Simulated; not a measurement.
What HF and r²SCAN cost for GeSi2HF

GeSi2HF (SMILES F[Si]#[Ge][SiH]) has 5 atoms, and is taken here as neutral and with spin multiplicity 3, which need not be its ground state. A run at the r²SCAN-D4/def2-SVP level (87 basis functions) took 2.8 s, on 2 threads of an Intel Xeon Platinum 8375C (Ice Lake).

Neighbour distances: Ge–Si 2.33 to 2.36 Å, Si–F 1.67 Å, Si–H 1.50 Å. Single points, computed with an electronic-structure code. Settings: unrestricted. Each run used 2 threads of an Intel Xeon Platinum 8375C (Ice Lake).

Method     Basis                    Energy (hartree)  Wall time  Notes
r²SCAN-D4  def2-SVP (87 functions)  −2755.74667       2.8 s      no search from other starts
HF         STO-3G (42 functions)    −2721.43282       2.2 s

No cost ratio is given, since the runs differ in settings. ⟨S²⟩ of the unrestricted determinant reaches 2.22, against 2.00 for a pure spin state.

The r²SCAN-D4/def2-SVP run was launched with:
    dft run input.yaml --threads 2 --pin off --max-ram 4350MiB --events-out events.jsonl --progress --plain --runs-dir runs

Times are wall-clock times, each measured once on a shared host, where other jobs can slow it. The program was a development build of December 2026, and later builds may differ in speed. Unless noted, its times include a search for a lower state from other starts. Results belong to these settings; their convergence is not shown here.
